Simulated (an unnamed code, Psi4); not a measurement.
# What PBE and CCSD(T) cost for C5H8OS

C5H8OS has 15 atoms, and is taken here with a charge of +1 and with spin multiplicity 2. A run at the CCSD(T)/def2-TZVPP level (340 basis functions) took 70 s in the unnamed code, on one NVIDIA H100 GPU and 2 threads of an AMD EPYC 7R13 (Zen 3).

Neighbour distances: C–S 1.81 Å, C–O 1.20 Å, C–C 1.51 to 1.52 Å, C–H 1.09 to 1.10 Å. Single points, run with the unnamed code. Settings: unrestricted. Hardware for each run: one NVIDIA H100 GPU and 2 threads of an AMD EPYC 7R13 (Zen 3).

| Method | Basis | Energy (hartree) | Correlation energy (hartree) | Wall time | Notes |
| --- | --- | --- | --- | --- | --- |
| PBE-D4 | def2-TZVPP (340 functions) | −668.07914 | – | 11 s |  |
| r²SCAN-D4 | def2-TZVPP (340 functions) | −668.39405 | – | 13 s |  |
| B3LYP-D4 | def2-TZVPP (340 functions) | −668.60333 | – | 13 s |  |
| PBE0-D4 | def2-TZVPP (340 functions) | −668.12023 | – | 11 s |  |
| ωB97M-V | def2-TZVPP (340 functions) | −668.42318 | – | 9.5 s |  |
| B2PLYP | def2-TZVPP (340 functions) | −668.20213 | – | 8.5 s | 11 frozen orbitals |
| MP2 | def2-QZVPP (652 functions) | −667.51932 | −1.27623 | 12 s | 11 frozen orbitals |
| CCSD(T) | def2-TZVPP (340 functions) | −667.52582 | −1.30572 | 70 s | 11 frozen orbitals |

No ratio to PBE-D4/def2-TZVPP is drawn for the higher levels, because of different settings or searches for a lower state.

Another geometry was used too. Neighbour distances: C–S 1.80 Å, C–O 1.21 Å, C–C 1.51 to 1.53 Å, C–H 1.09 to 1.10 Å. Single points, computed with Psi4 1.11. Settings: unrestricted.

| Method | Basis | Energy (hartree) | Correlation energy (hartree) | Notes |
| --- | --- | --- | --- | --- |
| HF | 6-31G* (118 functions) | −666.08169 | – |  |
| B3LYP | 6-31G* (125 functions) | −668.44274 | – | Cartesian functions; also forces |
| DSD-PBEP86 | 6-31G* (118 functions) | −667.49505 | – | 11 frozen orbitals; density fitting for correlation |
| MP2 | 6-31G* (118 functions) | −666.98910 | −0.90740 | 11 frozen orbitals |

No ratio to HF is drawn for B3LYP, DSD-PBEP86 or MP2, since the runs differ in hardware or settings.

The CCSD(T)/def2-TZVPP run was launched with `dft run in.yaml --threads 2 --pin off --events-out ev --progress --plain --max-ram 22528MiB --backend cuda --devices 0, --max-vram 18GiB`.

Each time is the wall time of a single run on a shared host, where other jobs can slow it. Other jobs may have used the GPU too. The times of the unnamed code are those of a development build of December 2026. Unless noted, its times include a search for a lower state from other starts. The results hold for the settings shown, and need not be converged.
